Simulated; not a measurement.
# Timings for BaZrSe3: PBE, HSE06 and more

The system is a periodic cell of composition BaZrSe3. A run at the HSE06 level (5 atoms, 4×4×4 k mesh) took 3.2 min, on 4 threads of an Arm Neoverse V2. Every run below took under five minutes.

Cell: 5 atoms, edges of 5.237, 5.277 and 5.281 Å, angles of 89.6°, 90° and 90°, 29.19 Å³ per atom. Single points with forces, stress and bands on a path, computed with an electronic-structure code. Settings: no spin polarisation. Each one ran with 4 threads of an Arm Neoverse V2.

| Method | Basis | k mesh | Gap (eV) | Pressure (GPa) | Largest force (eV/Å) | Wall time | Notes |
| --- | --- | --- | --- | --- | --- | --- | --- |
| PBE | PAW, 420 eV | 6×6×6 | 0.27 | 0.5 | 0.135 | 28 s | also fields on a grid |
| r²SCAN | PAW, 500 eV | 6×6×6 | 0.55 | 0.0 | 0.125 | 40 s | also fields on a grid |
| HSE06 | PAW, 420 eV | 4×4×4 | 0.86 | −0.6 | 0.032 | 3.2 min |  |
| PBE0 | PAW, 420 eV | 4×4×4 | 1.50 | −0.6 | 0.058 | 3.2 min |  |

No ratio to PBE is drawn for r²SCAN, HSE06 or PBE0, since the runs differ in settings.

Starting cell: 5 atoms, edges of 5.253, 5.270 and 5.337 Å, angles of 89.6°, 89.9° and 90°, 29.55 Å³ per atom. Relaxations of cell and atoms, run with an electronic-structure code. Settings: a 4×4×4 k mesh; no spin polarisation. Hardware for each run: 4 threads of an Arm Neoverse V2.

| Method | Basis | Relaxed volume (Å³/atom) | Gap (eV) | Wall time | Notes |
| --- | --- | --- | --- | --- | --- |
| LDA | PAW, 420 eV | 27.36 | 0.60 | 79 s |  |
| r²SCAN | PAW, 500 eV | 29.19 | 0.55 | 3.1 min | also fields on a grid |

No ratio is drawn from the two times, since the runs differ in settings.

The HSE06 run was launched with `dft run input.yaml --threads 4 --pin off --max-ram 5529MiB --backend cpu --events-out ev --progress --plain --runs-dir out`.

Times are wall-clock times, each measured once on a host shared with other jobs, which makes it rough. The program was a development build of December 2026, and later builds may differ in speed. Gaps are read on the k mesh, which can miss the band edges. The results hold for the settings shown, and need not be converged.
